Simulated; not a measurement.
# How long does CCSD(T) take for C2H5BBrF?

C2H5BBrF (SMILES BCC(F)Br) has 10 atoms, and is taken here as neutral and with spin multiplicity 1. A run at the CCSD(T)/def2-TZVPP level (242 basis functions) needed 3.4 min, on 4 threads of an Arm Neoverse V2. Every run below took under five minutes.

Neighbour distances include: C–Br 1.96 Å, C–F 1.36 Å, C–C 1.50 Å, B–C 1.56 Å. Single points, run with an electronic-structure code. Each one ran with 4 threads of an Arm Neoverse V2.

| Method | Basis | Energy (hartree) | Correlation energy (hartree) | HOMO–LUMO gap (eV) | Dipole (D) | Wall time | Notes |
| --- | --- | --- | --- | --- | --- | --- | --- |
| PBE-D4 | def2-TZVPP (242 functions) | −2777.49578 | – | 3.95 | 1.93 | 2.5 s | also forces |
| r²SCAN-D4 | def2-TZVPP (242 functions) | −2778.00360 | – | 4.67 | 2.07 | 4.5 s | also forces |
| PBE0-D4 | def2-TZVPP (242 functions) | −2777.60391 | – | 6.32 | – | 2.7 s |  |
| ωB97M-V | def2-TZVPP (242 functions) | −2777.90050 | – | 10.55 | 2.03 | 11 s | also forces |
| ωB97X-V | def2-TZVPP (242 functions) | −2777.83089 | – | 10.97 | – | 7.0 s |  |
| B2PLYP | def2-TZVPP (242 functions) | −2777.58735 | – | – | – | 5.5 s | 13 frozen orbitals |
| MP2 | def2-QZVPP (467 functions) | −2776.63846 | −1.33504 | – | – | 23 s | 13 frozen orbitals |
| CCSD(T) | def2-TZVPP (242 functions) | −2776.28148 | −1.03650 | – | – | 3.4 min | 13 frozen orbitals |

With matching settings and hardware, r²SCAN-D4/def2-TZVPP took about 1.8 times as long as PBE-D4/def2-TZVPP, and ωB97M-V/def2-TZVPP about 4.3 times. No ratio to PBE-D4/def2-TZVPP is drawn for the other higher levels, since the runs differ in settings.

The CCSD(T)/def2-TZVPP run was launched with `dft run in.yaml --threads 4 --pin off --events-out ev --progress --plain --max-ram 10444MiB`.

Each time is the wall time of a single run on a host shared with other jobs, which makes it rough. The program was a development build of December 2026, and later builds may differ in speed. Unless noted, its times include a search for a lower state from other starts. The results hold for the settings shown, and need not be converged.
